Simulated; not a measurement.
# The cost of calculations on Si2SbHBrF

Si2SbHBrF (SMILES F[SiH](Br)[Si]#[Sb]) has 6 atoms, and is taken here as neutral and with spin multiplicity 1. A run at the CCSD(T)/def2-SVP level (113 basis functions) finished in 9.9 s, on 2 threads of an Intel Xeon 6975P-C (Granite Rapids).

Neighbour distances include: Si–Sb 2.25 Å, Si–Br 2.21 Å, Si–Si 2.32 Å, Si–F 1.62 Å. Single points, computed with an electronic-structure code. Settings: core potential. Each run used 2 threads of an Intel Xeon 6975P-C (Granite Rapids).
- PBE0 (def2-TZVPD, 248 functions; also forces): 9.0 s; energy −3493.35986 hartree, HOMO–LUMO gap 3.63 eV, dipole 1.05 D
- MP2 (def2-TZVPP, 227 functions; 24 frozen orbitals): 6.6 s; energy −3490.79431 hartree, correlation energy −1.09542 hartree
- CCSD(T) (def2-SVP, 113 functions; 24 frozen orbitals): 9.9 s; energy −3489.79958 hartree, correlation energy −0.76218 hartree

No ratio to PBE0/def2-TZVPD is drawn for MP2/def2-TZVPP or CCSD(T)/def2-SVP, since the runs differ in settings.

Another geometry was used too. Neighbour distances include: Si–Sb 2.33 Å, Si–Br 2.28 Å, Si–Si 2.27 Å, Si–F 1.62 Å. Single point, computed with an electronic-structure code. Settings: def2-SVP (113 functions); no search from other starts; core potential. r²SCAN-D4 took 1.3 s on 2 threads of an Intel Xeon 6975P-C (Granite Rapids). Result: energy −3493.32373 hartree, HOMO–LUMO gap 2.22 eV.

The CCSD(T)/def2-SVP run was launched with `dft run input.yaml --threads 2 --pin off --max-ram 4350MiB --events-out events.jsonl --progress --plain --runs-dir runs`.

Each time is the wall time of a single run on a host shared with other jobs, which makes it rough. The program was a development build of December 2026, and later builds may differ in speed. Unless noted, its times include a search for a lower state from other starts. The results hold for the settings shown, and need not be converged.
